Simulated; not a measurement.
# Timings for CH7BGeSe: LDA, CCSD(T) and more

CH7BGeSe (SMILES B[CH2][GeH2][SeH]) has 11 atoms, and is taken here as neutral and with spin multiplicity 1. A run at the CCSD(T)/def2-TZVPP level (256 basis functions) finished in 4.7 min, on 4 threads of an Arm Neoverse V2.

Neighbour distances include: Ge–Se 2.36 Å, Ge–C 1.98 Å, B–C 1.53 Å, Se–H 1.47 Å. Single points, run with an electronic-structure code. Each one ran with 4 threads of an Arm Neoverse V2.

| Method | Basis | Energy (hartree) | Correlation energy (hartree) | HOMO–LUMO gap (eV) | Dipole (D) | Wall time | Notes |
| --- | --- | --- | --- | --- | --- | --- | --- |
| LDA | def2-TZVPP (256 functions) | −4538.46372 | – | 3.28 | – | 1.4 s |  |
| BLYP-D4 | def2-TZVPP (256 functions) | −4545.81340 | – | 3.41 | – | 2.6 s |  |
| B97M-V | def2-TZVPP (256 functions) | −4544.94267 | – | 4.03 | – | 12 s |  |
| r²SCAN-D4 | def2-TZVPP (256 functions) | −4545.69121 | – | 4.04 | 1.84 | 5.5 s | also forces |
| HSE06-D4 | def2-TZVPP (256 functions) | −4545.12392 | – | 4.74 | – | 4.5 s |  |
| PBE0-D4 | def2-TZVPP (256 functions) | −4545.12586 | – | 5.51 | – | 4.0 s |  |
| r²SCANh-D4 | def2-TZVPP (256 functions) | −4545.67959 | – | 4.78 | – | 7.0 s |  |
| B2PLYP | def2-TZVPP (256 functions) | −4544.93598 | – | – | – | 7.0 s | 20 frozen orbitals |
| MP2 | def2-QZVPP (502 functions) | −4543.36846 | −1.40004 | – | – | 35 s | 20 frozen orbitals |
| RPA@PBE | def2-TZVPP (256 functions) | −4543.15110 | −1.34015 | – | – | 6.5 s | 20 frozen orbitals |
| CCSD(T) | def2-TZVPP (256 functions) | −4542.76334 | −0.88725 | – | – | 4.7 min | 20 frozen orbitals |

At the same numerical settings on the same kind of machine, B2PLYP/def2-TZVPP took about 5.0 times as long as LDA/def2-TZVPP, RPA@PBE/def2-TZVPP about 4.7 times and CCSD(T)/def2-TZVPP about 200 times. No ratio to LDA/def2-TZVPP is drawn for r²SCAN-D4/def2-TZVPP or MP2/def2-QZVPP, since the runs differ in settings.

The CCSD(T)/def2-TZVPP run was launched with `dft run in.yaml --threads 4 --pin off --events-out ev --progress --plain --max-ram 10444MiB`.

Each time is the wall time of a single run on a shared host, where other jobs can slow it. The times of the program are those of a development build of December 2026. Unless noted, its times include a search for a lower state from other starts. The results hold for the settings shown, and need not be converged.
